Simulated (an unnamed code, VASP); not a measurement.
# Au2S at 2 levels of theory: results, times and hardware

The system is a crystal of composition Au2S. A relaxation of cell and atoms at the r²SCAN+rVV10 level (3 atoms, 6×6×6 k mesh) finished in 8.1 s in the unnamed code, on 2 threads of an AMD EPYC 9R45 (Zen 5).

Starting cell: 3 atoms, space group Fm-3m, edges of 4.309 Å, angles of 60°, 18.86 Å³ per atom. Relaxation of cell and atoms, computed with the unnamed code. Settings: plane waves to 500 eV with PAW; a 6×6×6 k mesh; no spin polarisation. r²SCAN+rVV10 took 8.1 s on 2 threads of an AMD EPYC 9R45 (Zen 5). Result: relaxed volume 19.28 Å³/atom, no gap.

Another cell: 3 atoms, space group Fm-3m, edges of 4.396 Å, angles of 60°, 20.03 Å³ per atom. Single point, run with VASP 6.6.1. Settings: plane waves to 520 eV with PAW (Au, S); a 13×13×13 k mesh; no spin polarisation; PBE, with 1 MPI rank on an Intel Xeon Platinum 8259CL (Cascade Lake). Result: no gap, pressure −0.2 GPa.

The r²SCAN+rVV10 run was launched with `dft run input.yaml --threads 2 --pin off --max-ram 2211MiB --backend cpu --events-out ev --progress --plain --runs-dir out`.

Times are wall-clock times, each measured once on a host shared with other jobs, which makes it rough. The times of the unnamed code are those of a development build of December 2026. The results hold for the settings shown, and need not be converged.
